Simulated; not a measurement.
# C2H4AlN: results and run times by method

C2H4AlN has 8 atoms, and is taken here as neutral and with spin multiplicity 1. A run at the CCSD(T)/def2-TZVP level (154 basis functions) took 18 s, on 2 threads of an Arm Neoverse V2. Every run below took under a minute.

Neighbour distances: Al–N 1.80 Å, C–N 1.26 Å, C–C 1.51 Å, C–H 1.09 to 1.11 Å. Single points, run with an electronic-structure code. Hardware for each run: 2 threads of an Arm Neoverse V2.

| Method | Basis | Energy (hartree) | Correlation energy (hartree) | HOMO–LUMO gap (eV) | Dipole (D) | Wall time | Notes |
| --- | --- | --- | --- | --- | --- | --- | --- |
| PBE0 | def2-TZVPD (190 functions) | −375.56753 | – | 4.54 | 2.36 | 4.2 s | also forces |
| CCSD(T) | def2-TZVP (154 functions) | −375.11692 | −0.63586 | – | – | 18 s | 8 frozen orbitals |

No ratio is drawn from the two times, since the runs differ in settings.

Another geometry was used too. Neighbour distances: Al–N 1.77 Å, C–N 1.25 Å, C–C 1.50 Å, C–H 1.09 to 1.10 Å. Single point, run with an electronic-structure code. Settings: def2-SVP (80 functions); no search from other starts. r²SCAN-D4 took 1.0 s on 2 threads of an Arm Neoverse V2. Result: energy −375.49740 hartree.

The CCSD(T)/def2-TZVP run was launched with `dft run input.yaml --threads 2 --pin off --max-ram 4350MiB --events-out events.jsonl --progress --plain --runs-dir runs`.

Each time is the wall time of a single run on a host shared with other jobs, which makes it rough. The times of the program are those of a development build of December 2026. Unless noted, its times include a search for a lower state from other starts. The results hold for the settings shown, and need not be converged.
